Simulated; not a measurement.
# The cost of calculations on C2H2ClFGe

C2H2ClFGe (SMILES [F][Ge]1([Cl])[CH]=[CH]1) has 7 atoms, and is taken here as neutral and with spin multiplicity 1. A run at the CCSD(T)/def2-TZVPP level (211 basis functions) took 2.0 min, on 4 threads of an Arm Neoverse V1.

Neighbour distances include: Ge–Cl 2.12 Å, Ge–F 1.73 Å, Ge–C 1.87 Å, C–C 1.35 Å. Single points, run with an electronic-structure code. Hardware for each run: 4 threads of an Arm Neoverse V1.

| Method | Basis | Energy (hartree) | Correlation energy (hartree) | HOMO–LUMO gap (eV) | Dipole (D) | Wall time | Notes |
| --- | --- | --- | --- | --- | --- | --- | --- |
| PBE-D4 | def2-TZVPP (211 functions) | −2713.84956 | – | 4.13 | 2.43 | 2.2 s | also forces |
| r²SCAN-D4 | def2-TZVPP (211 functions) | −2714.41636 | – | 4.63 | 2.53 | 4.5 s | also forces |
| PBE0-D4 | def2-TZVPP (211 functions) | −2713.94247 | – | 6.37 | – | 2.8 s |  |
| ωB97M-V | def2-TZVPP (211 functions) | −2714.35030 | – | 10.61 | 2.48 | 11 s | also forces |
| ωB97X-V | def2-TZVPP (211 functions) | −2714.22364 | – | 10.93 | – | 7.0 s |  |
| B2PLYP | def2-TZVPP (211 functions) | −2713.92263 | – | – | – | 4.8 s | 17 frozen orbitals |
| MP2 | def2-QZVPP (390 functions) | −2712.66194 | −1.31611 | – | – | 17 s | 17 frozen orbitals |
| CCSD(T) | def2-TZVPP (211 functions) | −2712.33747 | −1.05447 | – | – | 2.0 min | 17 frozen orbitals |

At the same numerical settings on the same kind of machine, r²SCAN-D4/def2-TZVPP took about 2.0 times as long as PBE-D4/def2-TZVPP, and ωB97M-V/def2-TZVPP about 4.8 times. No ratio to PBE-D4/def2-TZVPP is drawn for the other higher levels, since the runs differ in settings.

The CCSD(T)/def2-TZVPP run was launched with `dft run in.yaml --threads 4 --pin off --events-out ev --progress --plain --max-ram 10444MiB`.

Times are wall-clock times, each measured once on a host shared with other jobs, which makes it rough. The times of the program are those of a development build of December 2026. Unless noted, its times include a search for a lower state from other starts. The results hold for the settings shown, and need not be converged.
